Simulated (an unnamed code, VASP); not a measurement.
# Ga3AlN4 at 2 levels of theory: results, times and hardware

The system is a periodic cell of composition Ga3AlN4. A run at the r²SCAN level (96 atoms, 1×1×1 shifted k mesh) finished in 9.8 s in the unnamed code, on one NVIDIA H100 GPU and 4 threads of an AMD EPYC 7R13 (Zen 3).

Cell: 96 atoms, space group P1, edges of 9.490, 10.959 and 10.286 Å, angles of 90°, 11.14 Å³ per atom. Single point with forces, populations and analysis of states, computed with the unnamed code. Settings: plane waves to 500 eV with PAW; a 1×1×1 shifted k mesh; no spin polarisation; symmetry off. r²SCAN took 9.8 s on one NVIDIA H100 GPU and 4 threads of an AMD EPYC 7R13 (Zen 3). Result: gap 3.96 eV, largest force 0.082 eV/Å.

The cell is the same as above. Single point with forces, stress and fields on a grid, run with VASP 6.6.1. Settings: plane waves to 700 eV with PAW (Al, Ga_d, N); a 1×1×1 shifted k mesh; no spin polarisation; symmetry off; PBEsol with 4 MPI ranks on an Intel Xeon 6975P-C (Granite Rapids). Result: gap 3.46 eV, pressure −0.3 GPa, largest force 0.017 eV/Å.

The r²SCAN run was launched with `dft run in.yaml --threads 4 --pin off --max-ram 61750MiB --runs-dir r --events-out ev --progress --plain --backend cuda --devices 0, --max-vram 37GiB`.

Each time is the wall time of a single run on a host shared with other jobs, which makes it rough. Other jobs may have used the GPU too. The times of the unnamed code are those of a development build of December 2026. Gaps are read on the k mesh, which can miss the band edges. Results belong to these settings; their convergence is not shown here.
